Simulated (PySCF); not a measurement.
# C3H5BCl2S2 at 2 levels of theory: results, times and hardware

C3H5BCl2S2 (SMILES CSSC=CB(Cl)Cl) has 13 atoms, and is taken here as neutral and with spin multiplicity 1. An NMR calculation at the PBE0/pcSseg-1 level (189 basis functions) took 31 s in PySCF, on 1 thread of an Arm Neoverse V2. Every run below took under a minute.

Neighbour distances include: S–S 2.04 Å, C–S 1.74 to 1.82 Å, B–Cl 1.72 to 1.73 Å, C–C 1.34 Å. NMR calculation with field gradients, run with PySCF 2.14.0 (with in-house routines). Settings: pcSseg-1 (189 functions); density fitting. PBE0 took 31 s on 1 thread of an Arm Neoverse V2. Result: mean C shielding 71.5 ppm, mean H shielding 27.47 ppm, HOMO–LUMO gap 5.11 eV.

Neighbour distances include: S–S 2.04 Å, C–S 1.74 to 1.82 Å, B–Cl 1.72 to 1.73 Å, C–C 1.34 Å. NMR calculation, computed with PySCF 2.14.0 (with in-house routines). Settings: pcSseg-1 (189 functions); density fitting. revPBE took 34 s on 1 thread of an Arm Neoverse V1. Result: mean C shielding 70.0 ppm, mean H shielding 27.52 ppm, HOMO–LUMO gap 3.33 eV.

Each time is the wall time of a single run on a host shared with other jobs, which makes it rough. The results hold for the settings shown, and need not be converged.
